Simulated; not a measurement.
# How long does CCSD(T) take for C6H5NSe?

C6H5NSe (SMILES N#CC1C=CC=C[Se]1) has 13 atoms, and is taken here as neutral and with spin multiplicity 1. A run at the CCSD(T)/def2-SVP level (155 basis functions) took 66 s, on 4 threads of an Arm Neoverse V1.

Neighbour distances: C–Se 1.89 to 2.01 Å, C–N 1.17 Å, C–C 1.36 to 1.51 Å, C–H 1.10 to 1.11 Å. Single points, run with an electronic-structure code. Each one ran with 4 threads of an Arm Neoverse V1.

| Method | Basis | Energy (hartree) | Correlation energy (hartree) | Wall time | Notes |
| --- | --- | --- | --- | --- | --- |
| MP2 | def2-TZVPP (335 functions) | −2685.85720 | −1.40780 | 17 s | 16 frozen orbitals |
| CCSD(T) | def2-SVP (155 functions) | −2685.09529 | −1.26272 | 66 s | 16 frozen orbitals |

No cost ratio is given, since the runs differ in settings.

Another geometry was used too. Neighbour distances: C–Se 1.89 to 2.02 Å, C–N 1.14 Å, C–C 1.33 to 1.50 Å, C–H 1.08 to 1.10 Å. Single point, computed with an electronic-structure code. Settings: def2-SVP (155 functions); no search from other starts. r²SCAN-D4 took 2.8 s on 4 threads of an Arm Neoverse V1. Result: energy −2687.21106 hartree.

The CCSD(T)/def2-SVP run was launched with `dft run input.yaml --threads 4 --pin off --max-ram 7830MiB --events-out events.jsonl --progress --plain --runs-dir runs`.

Each time is the wall time of a single run on a host shared with other jobs, which makes it rough. The program was a development build of December 2026, and later builds may differ in speed. Unless noted, its times include a search for a lower state from other starts. The results hold for the settings shown, and need not be converged.
